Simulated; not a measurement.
# AlSi2NH8O: results and run times by method

AlSi2NH8O (SMILES N[Si](O)([AlH2])[SiH3]) has 13 atoms, and is taken here as neutral and with spin multiplicity 1. A run at the CCSD(T)/def2-TZVPP level (300 basis functions) needed 2.0 min, on 4 threads of an Intel Xeon Platinum 8559C (Emerald Rapids). Every run below took under five minutes.

Neighbour distances include: Si–Si 2.34 Å, Al–Si 2.47 Å, Si–O 1.67 Å, Si–N 1.72 Å. Single points, computed with an electronic-structure code. Each run used 4 threads of an Intel Xeon Platinum 8559C (Emerald Rapids).

| Method | Basis | Energy (hartree) | Correlation energy (hartree) | HOMO–LUMO gap (eV) | Dipole (D) | Wall time | Notes |
| --- | --- | --- | --- | --- | --- | --- | --- |
| PBE-D4 | def2-TZVPP (300 functions) | −955.75578 | – | 3.02 | 2.48 | 2.0 s | also forces |
| r²SCAN-D4 | def2-TZVPP (300 functions) | −956.19165 | – | 3.48 | 2.51 | 3.1 s | also forces |
| B3LYP-D4 | def2-TZVPP (300 functions) | −956.43135 | – | 4.47 | 2.47 | 4.1 s | also forces |
| PBE0-D4 | def2-TZVPP (300 functions) | −955.84241 | – | 4.83 | – | 2.8 s |  |
| ωB97X-V | def2-TZVPP (300 functions) | −956.16667 | – | 8.93 | – | 6.0 s |  |
| B2PLYP | def2-TZVPP (300 functions) | −955.88391 | – | – | – | 4.6 s | 17 frozen orbitals |
| MP2 | def2-QZVPP (564 functions) | −954.77382 | −0.84384 | – | – | 21 s | 17 frozen orbitals |
| CCSD(T) | def2-TZVPP (300 functions) | −954.77203 | −0.87380 | – | – | 2.0 min | 17 frozen orbitals |

At the same numerical settings on the same kind of machine, r²SCAN-D4/def2-TZVPP took about 1.6 times as long as PBE-D4/def2-TZVPP, and B3LYP-D4/def2-TZVPP about 2.1 times. No ratio to PBE-D4/def2-TZVPP is drawn for the other higher levels, since the runs differ in settings.

The CCSD(T)/def2-TZVPP run was launched with `dft run in.yaml --threads 4 --pin off --events-out ev --progress --plain --max-ram 10444MiB`.

Times are wall-clock times, each measured once on a shared host, where other jobs can slow it. The times of the program are those of a development build of December 2026. Unless noted, its times include a search for a lower state from other starts. Results belong to these settings; their convergence is not shown here.
